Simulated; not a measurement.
How long does HSE06 take for Zn16Ge15SiP32?

The system is a periodic cell of composition Zn16Ge15SiP32. A run at the HSE06 level (64 atoms, 1×1×1 k mesh) needed 27 s, on one NVIDIA GB300 GPU and 8 threads of an Arm Neoverse V2. Every run below took under a minute.

Cell: 64 atoms, edges of 10.841, 10.838 and 10.691 Å, angles of 90°, 19.63 Å³ per atom. Single points with forces, populations and analysis of states, run with an electronic-structure code. Settings: a 1×1×1 k mesh; no spin polarisation. Each one ran with one NVIDIA GB300 GPU and 8 threads of an Arm Neoverse V2.

Method  Basis        Gap (eV)  Largest force (eV/Å)  Wall time
r²SCAN  PAW, 500 eV  1.40      0.354                 4.9 s
HSE06   PAW, 420 eV  1.94      0.536                 27 s

No ratio is drawn from the two times, since the runs differ in settings.

The HSE06 run was launched with:
    dft run in.yaml --threads 8 --pin off --max-ram 118750MiB --runs-dir r --events-out ev --progress --plain --backend cuda --devices 0,

Times are wall-clock times, each measured once on a host shared with other jobs, which makes it rough. Other jobs may have used the GPU too. The times of the program are those of a development build of December 2026. Gaps are read on the k mesh, which can miss the band edges. Results belong to these settings; their convergence is not shown here.
